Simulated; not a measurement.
# What r²SCAN and CCSD(T) cost for C4H7BrOS

C4H7BrOS (SMILES CC(Br)=CS(C)=O) has 14 atoms, and is taken here as neutral and with spin multiplicity 1. A run at the CCSD(T)/def2-SVP level (155 basis functions) needed 57 s, on 4 threads of an Arm Neoverse V1. Every run below took under a minute.

Neighbour distances include: C–Br 1.93 Å, S–O 1.51 Å, C–S 1.82 to 1.84 Å, C–C 1.34 to 1.49 Å. Single points, run with an electronic-structure code. Each one ran with 4 threads of an Arm Neoverse V1.

| Method | Basis | Energy (hartree) | Correlation energy (hartree) | Wall time | Notes |
| --- | --- | --- | --- | --- | --- |
| MP2 | def2-TZVPP (343 functions) | −3201.75929 | −1.37242 | 13 s | 19 frozen orbitals |
| CCSD(T) | def2-SVP (155 functions) | −3200.83968 | −1.20228 | 57 s | 19 frozen orbitals |

No ratio is drawn from the two times, since the runs differ in settings.

Another geometry was used too. Neighbour distances include: C–Br 1.94 Å, S–O 1.46 Å, C–S 1.82 to 1.85 Å, C–C 1.32 to 1.48 Å. Single point, run with an electronic-structure code. Settings: def2-SVP (155 functions); no search from other starts. r²SCAN-D4 took 2.5 s on 4 threads of an Arm Neoverse V1. Result: energy −3203.35967 hartree.

The CCSD(T)/def2-SVP run was launched with `dft run input.yaml --threads 4 --pin off --max-ram 7830MiB --events-out events.jsonl --progress --plain --runs-dir runs`.

Each time is the wall time of a single run on a shared host, where other jobs can slow it. The times of the program are those of a development build of December 2026. Unless noted, its times include a search for a lower state from other starts. The results hold for the settings shown, and need not be converged.
